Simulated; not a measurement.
# The cost of calculations on C2H4In

C2H4In (SMILES C=[CH][InH+]) has 7 atoms, and is taken here with a charge of +1 and with spin multiplicity 3, which need not be its ground state. A run at the PBE0/def2-TZVPD level (166 basis functions) took 22 s, on 1 thread of an Intel Xeon at 2.5 GHz (Skylake/Cascade Lake).

Neighbour distances: In–C 2.08 Å, C–C 1.34 Å, In–H 1.68 Å, C–H 1.09 to 1.10 Å. Single point, run with an electronic-structure code. Settings: def2-TZVPD (166 functions); unrestricted; core potential. PBE0 took 22 s on 1 thread of an Intel Xeon at 2.5 GHz (Skylake/Cascade Lake). Result: energy −268.23080 hartree.

Another geometry was used too. Neighbour distances: In–C 2.32 Å, C–C 1.30 Å, In–H 1.83 Å, C–H 1.08 to 1.09 Å. Single point, run with an electronic-structure code. Settings: def2-SVP (74 functions); unrestricted; no search from other starts; core potential. r²SCAN-D4 took 7.2 s on 1 thread of an Intel Xeon at 2.5 GHz (Skylake/Cascade Lake). Result: energy −268.25462 hartree.

The PBE0/def2-TZVPD run was launched with `dft run input.yaml --threads 1 --pin off --max-ram 2610MiB --events-out events.jsonl --progress --plain --runs-dir runs`.

Each time is the wall time of a single run on a host shared with other jobs, which makes it rough. The times of the program are those of a development build of December 2026. Unless noted, its times include a search for a lower state from other starts. The results hold for the settings shown, and need not be converged.
